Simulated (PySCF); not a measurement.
# C5H6BrF at 2 levels of theory: results, times and hardware

C5H6BrF (SMILES FC1(Br)CC12CC2) has 13 atoms, and is taken here as neutral and with spin multiplicity 1. A TDDFT calculation at the PBE0/def2-SVPD level (212 basis functions) needed 33 s in PySCF, on 1 thread of an Arm Neoverse V1.

Neighbour distances: C–Br 1.94 Å, C–F 1.35 Å, C–C 1.47 to 1.51 Å, C–H 1.08 Å. TDDFT calculations with polarisability, run with PySCF 2.14.0 (with in-house routines). Settings: density fitting. Each run used 1 thread of an Arm Neoverse V1.

| Method | Basis | Lowest singlet excitation (eV) | HOMO–LUMO gap (eV) | Wall time | Notes |
| --- | --- | --- | --- | --- | --- |
| HSE06 | ANO-RCC-VDZP (141 functions) | 5.83 | 6.62 | 77 s | 1 singlet; Tamm–Dancoff |
| PBE0 | def2-SVPD (212 functions) | 5.71 | 7.28 | 33 s | 6 singlets and 2 triplets |

No cost ratio is given, since the runs differ in settings.

Times are wall-clock times, each measured once on a shared host, where other jobs can slow it. The results hold for the settings shown, and need not be converged.
